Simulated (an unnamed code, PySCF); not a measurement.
# Timings for C3H6O3: BLYP, CCSD(T) and more

C3H6O3 (SMILES COC(=O)OC) has 12 atoms, and is taken here as neutral and with spin multiplicity 1. A run at the CCSD(T)/def2-TZVPP level (270 basis functions) finished in 1.9 min in the unnamed code, on 4 threads of an AMD EPYC 9R45 (Zen 5).

Neighbour distances: C–O 1.20 to 1.42 Å, C–H 1.09 Å. Single points, computed with the unnamed code. Each one ran with 4 threads of an AMD EPYC 9R45 (Zen 5).

| Method | Basis | Energy (hartree) | Correlation energy (hartree) | HOMO–LUMO gap (eV) | Dipole (D) | Wall time | Notes |
| --- | --- | --- | --- | --- | --- | --- | --- |
| BLYP-D4 | def2-TZVPP (270 functions) | −343.68325 | – | 6.69 | – | 1.0 s |  |
| revPBE-D4 | def2-TZVPP (270 functions) | −343.67384 | – | 6.71 | – | 1.0 s |  |
| B97M-V | def2-TZVPP (270 functions) | −343.68808 | – | 7.67 | – | 3.5 s |  |
| r²SCAN-D4 | def2-TZVPP (270 functions) | −343.57787 | – | 7.38 | 0.49 | 2.0 s | also forces |
| HSE06-D4 | def2-TZVPP (270 functions) | −343.36276 | – | 8.84 | – | 1.5 s |  |
| PBE0-D4 | def2-TZVPP (270 functions) | −343.37995 | – | 9.64 | – | 1.4 s |  |
| ωB97X-V | def2-TZVPP (270 functions) | −343.64633 | – | 14.23 | – | 3.3 s |  |
| PBE-QIDH | def2-TZVPP (270 functions) | −343.32376 | – | – | – | 2.7 s | 6 frozen orbitals |
| MP2 | def2-QZVPP (522 functions) | −343.14306 | −1.28226 | – | – | 12 s | 6 frozen orbitals |
| RPA@PBE | def2-TZVPP (270 functions) | −343.64651 | −1.87501 | – | – | 2.8 s | 6 frozen orbitals |
| CCSD(T) | def2-TZVPP (270 functions) | −343.11420 | −1.26909 | – | – | 1.9 min | 6 frozen orbitals |

On like hardware and at like settings, PBE-QIDH/def2-TZVPP took about 2.7 times as long as BLYP-D4/def2-TZVPP, RPA@PBE/def2-TZVPP about 2.8 times and CCSD(T)/def2-TZVPP about 110 times. No ratio to BLYP-D4/def2-TZVPP is drawn for r²SCAN-D4/def2-TZVPP or MP2/def2-QZVPP, since the runs differ in settings.

Another geometry was used too. Neighbour distances: C–O 1.20 to 1.41 Å, C–H 1.10 Å. NMR calculations, run with PySCF 2.14.0 (with in-house routines). Settings: pcSseg-2 (300 functions); density fitting. Each one ran with 1 thread of an Arm Neoverse V2.

| Method | Mean C shielding (ppm) | Mean H shielding (ppm) | HOMO–LUMO gap (eV) |
| --- | --- | --- | --- |
| B97-D | 88.2 | 27.75 | 6.75 |
| PBE0 | 92.1 | 27.67 | 9.20 |

The CCSD(T)/def2-TZVPP run was launched with `dft run in.yaml --threads 4 --pin off --events-out ev --progress --plain --max-ram 10444MiB`.

Each time is the wall time of a single run on a host shared with other jobs, which makes it rough. The unnamed code was a development build of December 2026, and later builds may differ in speed. Unless noted, its times include a search for a lower state from other starts. The results hold for the settings shown, and need not be converged.
